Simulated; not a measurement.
# What PBE0 and CCSD(T) cost for NaSi2H2F

NaSi2H2F has 6 atoms, and is taken here as neutral and with spin multiplicity 1. A run at the CCSD(T)/def2-TZVP level (149 basis functions) took 1.9 min, on 1 thread of an AMD EPYC (Zen 3).

Neighbour distances include: Si–Si 2.19 Å, Na–Si 2.83 to 2.89 Å, Si–F 1.73 Å, Na–F 2.22 Å. Single points, run with an electronic-structure code. Each run used 1 thread of an AMD EPYC (Zen 3).

| Method | Basis | Energy (hartree) | Correlation energy (hartree) | HOMO–LUMO gap (eV) | Dipole (D) | Wall time | Notes |
| --- | --- | --- | --- | --- | --- | --- | --- |
| PBE0 | def2-TZVPD (179 functions) | −841.96766 | – | 3.49 | 6.30 | 24 s | also forces |
| CCSD(T) | def2-TZVP (149 functions) | −841.10387 | −0.71439 | – | – | 1.9 min | 12 frozen orbitals |

No cost ratio is given, since the runs differ in settings.

The CCSD(T)/def2-TZVP run was launched with `dft run input.yaml --threads 1 --pin off --max-ram 2610MiB --events-out events.jsonl --progress --plain --runs-dir runs`.

Times are wall-clock times, each measured once on a shared host, where other jobs can slow it. The times of the program are those of a development build of December 2026. Unless noted, its times include a search for a lower state from other starts. The results hold for the settings shown, and need not be converged.
